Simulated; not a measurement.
Timings for InGeSiH4: r²SCAN, CCSD(T) and more

InGeSiH4 (SMILES [SiH3][GeH+][In]) has 7 atoms, and is taken here with a charge of +1 and with spin multiplicity 3, which need not be its ground state. A run at the CCSD(T)/def2-TZVP level (159 basis functions) needed 2.4 min, on 2 threads of an Intel Xeon Platinum 8488C (Sapphire Rapids). Every run below took under five minutes.

Neighbour distances: In–Ge 2.96 Å, Ge–Si 2.53 Å, Ge–H 1.65 Å, Si–H 1.46 to 1.47 Å. Single points, run with an electronic-structure code. Settings: unrestricted. Hardware for each run: 2 threads of an Intel Xeon Platinum 8488C (Sapphire Rapids).

Method     Basis                    Energy (hartree)  Wall time  Notes
r²SCAN-D4  def2-SVP (96 functions)  −2558.42625       2.1 s      no search from other starts; core potential
HF         STO-3G (58 functions)    −8022.35788       3.3 s

No cost ratio is given, since the runs differ in settings.

Another geometry was used too. Neighbour distances: In–Ge 2.95 Å, Ge–Si 2.43 Å, Ge–H 1.57 Å, Si–H 1.50 Å. Single point, computed with an electronic-structure code. Settings: def2-TZVP (159 functions); unrestricted; core potential. CCSD(T) (18 frozen orbitals) took 2.4 min on 2 threads of an Intel Xeon Platinum 8488C (Sapphire Rapids). Result: energy −2556.25426 hartree, correlation energy −0.63120 hartree.

Another geometry was used too. Neighbour distances: In–Ge 3.18 Å, Ge–Si 2.44 Å, Ge–H 1.59 Å, Si–H 1.50 to 1.51 Å. Single point, run with an electronic-structure code. Settings: def2-TZVPD (189 functions); unrestricted; core potential. PBE0 took 8.4 s on 2 threads of an Intel Xeon Platinum 8488C (Sapphire Rapids). Result: energy −2558.36625 hartree.

The CCSD(T)/def2-TZVP run was launched with:
    dft run input.yaml --threads 2 --pin off --max-ram 4350MiB --events-out events.jsonl --progress --plain --runs-dir runs

Each time is the wall time of a single run on a shared host, where other jobs can slow it. The times of the program are those of a development build of December 2026. Unless noted, its times include a search for a lower state from other starts. Results belong to these settings; their convergence is not shown here.
